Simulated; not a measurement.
# CH7MgNSn: results and run times by method

CH7MgNSn has 11 atoms, and is taken here as neutral and with spin multiplicity 1. A run at the CCSD(T)/def2-SVP level (107 basis functions) needed 17 s, on 2 threads of an Arm Neoverse V1. Every run below took under a minute.

Neighbour distances include: Mg–Sn 2.86 Å, Sn–N 2.29 Å, Mg–N 2.08 Å, C–N 1.47 Å. Single points, computed with an electronic-structure code. Settings: core potential. Hardware for each run: 2 threads of an Arm Neoverse V1.

| Method | Basis | Energy (hartree) | Correlation energy (hartree) | Wall time | Notes |
| --- | --- | --- | --- | --- | --- |
| MP2 | def2-TZVPP (242 functions) | −510.33852 | −0.94238 | 6.9 s | 7 frozen orbitals |
| CCSD(T) | def2-SVP (107 functions) | −509.75920 | −0.55143 | 17 s | 7 frozen orbitals |

No cost ratio is given, since the runs differ in settings.

The CCSD(T)/def2-SVP run was launched with `dft run input.yaml --threads 2 --pin off --max-ram 4350MiB --events-out events.jsonl --progress --plain --runs-dir runs`.

Times are wall-clock times, each measured once on a host shared with other jobs, which makes it rough. The times of the program are those of a development build of December 2026. Unless noted, its times include a search for a lower state from other starts. Results belong to these settings; their convergence is not shown here.
